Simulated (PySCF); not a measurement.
# The cost of calculations on C6H5BO

C6H5BO has 13 atoms, and is taken here as neutral and with spin multiplicity 1. An NMR calculation at the PBE0/pcSseg-1 level (161 basis functions) took 60 s in PySCF, on 1 thread of an AMD EPYC. Every run below took under five minutes.

Neighbour distances: C–O 1.15 Å, C–C 1.38 to 1.39 Å, B–C 1.45 to 1.51 Å, C–H 1.08 Å. NMR calculation with field gradients and a triplet excitation, computed with PySCF 2.14.0 (with in-house routines). Settings: pcSseg-1 (161 functions); density fitting. PBE0 took 60 s on 1 thread of an AMD EPYC. Result: mean C shielding 24.1 ppm, mean H shielding 23.28 ppm, HOMO–LUMO gap 4.22 eV.

The geometry is the same as above. TDDFT calculation with polarisability, computed with PySCF 2.14.0 (with in-house routines). Settings: 6-31G (82 functions); density fitting. KT3 (1 singlet and 4 triplets) took 49 s on 1 thread of an AMD EPYC. Result: lowest singlet excitation 3.11 eV, HOMO–LUMO gap 2.68 eV.

Each time is the wall time of a single run on a host shared with other jobs, which makes it rough. The results hold for the settings shown, and need not be converged.
